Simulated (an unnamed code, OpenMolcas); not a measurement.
# The cost of calculations on C4H10O

C4H10O has 15 atoms, and is taken here with a charge of +1 and with spin multiplicity 2.

Neighbour distances: C–O 1.41 Å, C–C 1.52 to 1.54 Å, O–H 0.96 Å, C–H 1.09 to 1.10 Å. Single points, run with OpenMolcas 26.06. Settings: unrestricted.

| Method | Basis | Energy (hartree) | Wall time | Hardware | Notes |
| --- | --- | --- | --- | --- | --- |
| SCAN | ANO-RCC-VDZP (120 functions) | −233.40516 | 2.4 min | 1 thread, Arm Neoverse V2 | DKH2 |
| TPSS | ANO-S-VDZP (120 functions) | −233.39865 | 1.9 min | 1 thread, Arm Neoverse V1 |  |

Another geometry was used too. Neighbour distances: C–O 1.40 Å, C–C 1.46 to 1.53 Å, O–H 0.96 Å, C–H 1.08 to 1.16 Å. The geometry need not be a minimum. Single point with forces, computed with the unnamed code. Settings: def2-TZVP (215 functions); unrestricted; r²SCAN50-D3(BJ) on 4 threads of an Intel Xeon 6975P-C (Granite Rapids). Result: energy −233.19372 hartree.

The r²SCAN50-D3(BJ)/def2-TZVP run was launched with `dft run in.yaml --threads 4 --pin off --events-out ev --progress --plain --max-ram 10444MiB`.

Times are wall-clock times, each measured once on a host shared with other jobs, which makes it rough. The unnamed code was a development build of December 2026. The results hold for the settings shown, and need not be converged.
